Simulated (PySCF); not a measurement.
# How long does B3LYP take for C15H13FO2?

C15H13FO2 (SMILES CC(C(=O)O)c1ccc(-c2ccccc2)c(F)c1) has 31 atoms, and is taken here as neutral and with spin multiplicity 1. An NMR calculation at the B3LYP/pcSseg-1 level (371 basis functions) needed 4.5 min in PySCF, on 1 thread of an AMD EPYC 9R14 (Zen 4). Every run below took under ten minutes.

Neighbour distances include: C–F 1.35 Å, C–O 1.20 to 1.34 Å, C–C 1.38 to 1.53 Å, O–H 0.97 Å. NMR calculations, run with PySCF 2.14.0 (with in-house routines). Settings: pcSseg-1 (371 functions); density fitting. Hardware for each run: 1 thread of an AMD EPYC 9R14 (Zen 4).

| Method | Mean C shielding (ppm) | Mean H shielding (ppm) | HOMO–LUMO gap (eV) | Wall time | Notes |
| --- | --- | --- | --- | --- | --- |
| PBE | 57.3 | 25.87 | 3.88 | 6.2 min |  |
| B3LYP | 54.0 | 26.06 | 5.28 | 4.5 min |  |
| PBE0 | 59.9 | 25.85 | 5.65 | 5.4 min | also fields on a grid |

No ratio to PBE is drawn for B3LYP or PBE0, because of different settings or possibly different loads on the hosts. A busy host probably lengthened the runs of PBE, B3LYP and PBE0.

Times are wall-clock times, each measured once on a host shared with other jobs, which makes it rough. Results belong to these settings; their convergence is not shown here.
